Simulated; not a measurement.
The cost of calculations on SnHOBr

SnHOBr has 4 atoms, and is taken here with a charge of −1 and with spin multiplicity 2. A run at the CCSD(T)/def2-SVPD level (104 basis functions) took 3.6 min, on 1 thread of an Arm Neoverse V2. Every run below took under five minutes.

Neighbour distances: Sn–Br 2.52 Å, Sn–O 1.97 Å, O–H 0.96 Å. Single points, computed with an electronic-structure code. Settings: def2-SVPD (104 functions); unrestricted; core potential. Each run used 1 thread of an Arm Neoverse V2.

Method   Energy (hartree)  Correlation energy (hartree)  Wall time  Notes
PBE      −2863.56844       –                             14 s
revPBE   −2863.83452       –                             15 s
r²SCAN   −2864.07124       –                             32 s
HF       −2860.94787       –                             6.6 s
B3LYP    −2864.13694       –                             18 s
PBE0     −2863.66297       –                             18 s
MP2      −2861.48936       −0.54148                      7.2 s      14 frozen orbitals
CCSD(T)  −2861.51777       −0.56989                      3.6 min    14 frozen orbitals

No ratio to PBE is drawn for the higher levels, because of different settings or searches for a lower state. The highest filled level lies above zero in at least one run, where the extra charge is then held only by the finite basis. MP2 gives 95 % of the correlation energy of CCSD(T).

The CCSD(T) run was launched with:
    dft run molecule.yaml --threads 1 --pin off --max-ram 2610MiB --events-out events.jsonl --progress --plain --runs-dir runs

Each time is the wall time of a single run on a host shared with other jobs, which makes it rough. The times of the program are those of a development build of December 2026. Unless noted, its times include a search for a lower state from other starts. Results belong to these settings; their convergence is not shown here.
